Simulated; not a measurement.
KSiNH3F: results and run times by method

KSiNH3F has 7 atoms, and is taken here as neutral and with spin multiplicity 1. A run at the r²SCAN-D4/def2-SVP level (85 basis functions) took 2.9 s, on 2 threads of an Intel Xeon at 2.5 GHz (Skylake/Cascade Lake). Every run below took under ten seconds.

Neighbour distances include: K–Si 3.43 Å, K–N 2.41 Å, Si–F 1.67 Å, Si–N 1.59 Å. No bond of normal length joins KSiNHF, H and H, which come within 0.79 Å. Single points, run with an electronic-structure code. Each run used 2 threads of an Intel Xeon at 2.5 GHz (Skylake/Cascade Lake).

Method     Basis                    Energy (hartree)  Wall time  Notes
r²SCAN-D4  def2-SVP (85 functions)  −1045.38287       2.9 s      no search from other starts
HF         STO-3G (35 functions)    −1032.04655       0.67 s

No ratio is drawn from the two times, since the runs differ in settings.

The r²SCAN-D4/def2-SVP run was launched with:
    dft run input.yaml --threads 2 --pin off --max-ram 4350MiB --events-out events.jsonl --progress --plain --runs-dir runs

Times are wall-clock times, each measured once on a host shared with other jobs, which makes it rough. The program was a development build of December 2026, and later builds may differ in speed. Unless noted, its times include a search for a lower state from other starts. The results hold for the settings shown, and need not be converged.
